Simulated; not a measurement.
# Timings for Gd2Mo2C3: PBE and r²SCAN

The system is a periodic cell of composition Gd2Mo2C3. A run at the r²SCAN level (21 atoms, 4×4×3 shifted k mesh) needed 2.1 min, on 8 threads of an Arm Neoverse V2. Every run below took under five minutes.

Cell: 21 atoms, space group C2/m, edges of 6.655, 6.685 and 7.799 Å, angles of 86.3°, 75.3° and 71.6°, 15.15 Å³ per atom. Single point with forces, stress and populations, run with an electronic-structure code. Settings: plane waves to 420 eV with PAW; a 4×4×4 k mesh; spin-polarised. PBE took 31 s on 8 threads of an AMD EPYC 9R45 (Zen 5). Result: no gap, pressure 0.0 GPa, largest force 0.035 eV/Å, net moment 41.98 μB.

Another cell: 21 atoms, space group C2/m, edges of 6.641, 6.678 and 7.798 Å, angles of 86.4°, 75.2° and 71.7°, 15.11 Å³ per atom. Single point with forces, stress and populations, computed with an electronic-structure code. Settings: plane waves to 500 eV with PAW; a 4×4×3 shifted k mesh; spin-polarised. r²SCAN took 2.1 min on 8 threads of an Arm Neoverse V2. Result: no gap, pressure 0.0 GPa, largest force 0.040 eV/Å, net moment 42.27 μB.

The r²SCAN run was launched with `dft run input.yaml --threads 8 --pin off --max-ram 14336MiB --backend cpu --events-out ev --progress --plain --runs-dir out`.

Each time is the wall time of a single run on a shared host, where other jobs can slow it. The program was a development build of December 2026, and later builds may differ in speed. Some runs may not have reached the lowest state. The results hold for the settings shown, and need not be converged.
